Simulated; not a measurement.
Na3Sb at 2 levels of theory: results, times and hardware

The system is a crystal of composition Na3Sb. A run at the r²SCAN level (8 atoms, 12×12×4 k mesh) took 42 s, on 1 thread of an Intel Xeon 6975P-C (Granite Rapids), building on an earlier run. Every run below took under five minutes.

Cell: 8 atoms, space group P6_3/mmc, edges of 5.369, 5.369 and 9.554 Å, angles of 90°, 90° and 120°, 29.81 Å³ per atom. Single points, computed with an electronic-structure code. Settings: a 12×12×4 k mesh; no spin polarisation. Hardware for each run: 1 thread of an Intel Xeon 6975P-C (Granite Rapids).

Method  Basis        Gap (eV)  Pressure (GPa)  Wall time  Notes
PBE     PAW, 420 eV  0.39      0.0             2.9 min    also forces, stress, bands on a path, DOS, Bader charges and populations
r²SCAN  PAW, 500 eV  0.92      –               42 s       started from an earlier run; also analysis of states

No ratio is drawn from the two times, since the runs differ in settings.

The r²SCAN run was launched with:
    dft run input.yaml --threads 1 --pin off --max-ram 2560MiB --backend cpu --events-out ev --progress --plain --runs-dir out

Times are wall-clock times, each measured once on a host shared with other jobs, which makes it rough. The program was a development build of December 2026, and later builds may differ in speed. Gaps are read on the k mesh, which can miss the band edges. Results belong to these settings; their convergence is not shown here.
